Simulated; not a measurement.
# What r²SCAN and CCSD(T) cost for SiSbH3F

SiSbH3F (SMILES F[SiH-][SbH2]) has 6 atoms, and is taken here with a charge of −1 and with spin multiplicity 1. A run at the CCSD(T)/def2-SVPD level (103 basis functions) finished in 37 s, on 1 thread of an AMD EPYC (Zen 3).

Neighbour distances: Si–Sb 2.74 Å, Si–F 1.74 Å, Sb–H 1.73 to 1.74 Å, Si–H 1.56 Å. Single points, run with an electronic-structure code. Settings: core potential. Each one ran with 1 thread of an AMD EPYC (Zen 3).

| Method | Basis | Energy (hartree) | Correlation energy (hartree) | HOMO–LUMO gap (eV) | Wall time | Notes |
| --- | --- | --- | --- | --- | --- | --- |
| PBE0 | def2-TZVPD (166 functions) | −631.30736 | – | 4.27 | 16 s | also forces |
| MP2 | def2-TZVPPD (195 functions) | −630.22662 | −0.74664 | – | 18 s | 10 frozen orbitals |
| CCSD(T) | def2-SVPD (103 functions) | −629.74368 | −0.49417 | – | 37 s | 10 frozen orbitals |

No ratio to PBE0/def2-TZVPD is drawn for MP2/def2-TZVPPD or CCSD(T)/def2-SVPD, since the runs differ in settings.

Another geometry was used too. Neighbour distances: Si–Sb 2.53 Å, Si–F 1.74 Å, Sb–H 1.76 to 1.77 Å, Si–H 1.53 Å. Single point, computed with an electronic-structure code. Settings: def2-SVPD (103 functions); no search from other starts; core potential. r²SCAN-D4 took 6.6 s on 1 thread of an AMD EPYC (Zen 3). Result: energy −631.31258 hartree, HOMO–LUMO gap 2.95 eV.

The highest filled level lies above zero in at least one run, where the extra charge is then held only by the finite basis.

The CCSD(T)/def2-SVPD run was launched with `dft run input.yaml --threads 1 --pin off --max-ram 2610MiB --events-out events.jsonl --progress --plain --runs-dir runs`.

Times are wall-clock times, each measured once on a shared host, where other jobs can slow it. The times of the program are those of a development build of December 2026. Unless noted, its times include a search for a lower state from other starts. The results hold for the settings shown, and need not be converged.
